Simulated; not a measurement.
# C2H7GeIn at 2 levels of theory: results, times and hardware

C2H7GeIn (SMILES C[CH2][GeH-][InH+]) has 11 atoms, and is taken here as neutral and with spin multiplicity 1. A run at the r²SCAN-D4/def2-SVP level (121 basis functions) took 6.6 s, on 2 threads of an Intel Xeon at 2.5 GHz (Skylake/Cascade Lake). Every run below took under ten seconds.

Neighbour distances include: In–Ge 2.76 Å, Ge–C 2.05 Å, C–C 1.53 Å, In–H 1.99 Å. Single points, computed with an electronic-structure code. Each run used 2 threads of an Intel Xeon at 2.5 GHz (Skylake/Cascade Lake).

| Method | Basis | Energy (hartree) | Wall time | Notes |
| --- | --- | --- | --- | --- |
| r²SCAN-D4 | def2-SVP (121 functions) | −2347.20524 | 6.6 s | no search from other starts; core potential |
| HF | STO-3G (62 functions) | −7813.40905 | 2.5 s |  |

No ratio is drawn from the two times, since the runs differ in settings.

The r²SCAN-D4/def2-SVP run was launched with `dft run input.yaml --threads 2 --pin off --max-ram 4350MiB --events-out events.jsonl --progress --plain --runs-dir runs`.

Times are wall-clock times, each measured once on a host shared with other jobs, which makes it rough. The times of the program are those of a development build of December 2026. Unless noted, its times include a search for a lower state from other starts. The results hold for the settings shown, and need not be converged.
